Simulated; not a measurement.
# How long does r²SCAN take for Cu4In?

The system is a crystal of composition Cu4In. A run at the r²SCAN level (5 atoms, 10×10×10 k mesh) needed 57 s, on 1 thread of an Intel Xeon Platinum 8259CL (Cascade Lake). Every run below took under five minutes.

Cell: 5 atoms, space group I4/m, edges of 4.740 Å, angles of 98.5°, 98.5° and 134.9°, 13.93 Å³ per atom. Single points with forces and stress, run with an electronic-structure code. Settings: a 10×10×10 k mesh; no spin polarisation. Hardware for each run: 1 thread of an Intel Xeon Platinum 8259CL (Cascade Lake).

| Method | Basis | Gap (eV) | Pressure (GPa) | Largest force (eV/Å) | Wall time | Notes |
| --- | --- | --- | --- | --- | --- | --- |
| PBE | PAW, 420 eV | none | 0.0 | 0.002 | 2.5 min | also bands on a path, DOS, Bader charges, populations and fields on a grid |
| r²SCAN | PAW, 500 eV | none | −5.0 | 0.038 | 57 s |  |

No ratio is drawn from the two times, since the runs differ in settings.

The r²SCAN run was launched with `dft run input.yaml --threads 1 --pin off --max-ram 2560MiB --backend cpu --events-out ev --progress --plain --runs-dir out`.

Each time is the wall time of a single run on a host shared with other jobs, which makes it rough. The program was a development build of December 2026, and later builds may differ in speed. The results hold for the settings shown, and need not be converged.
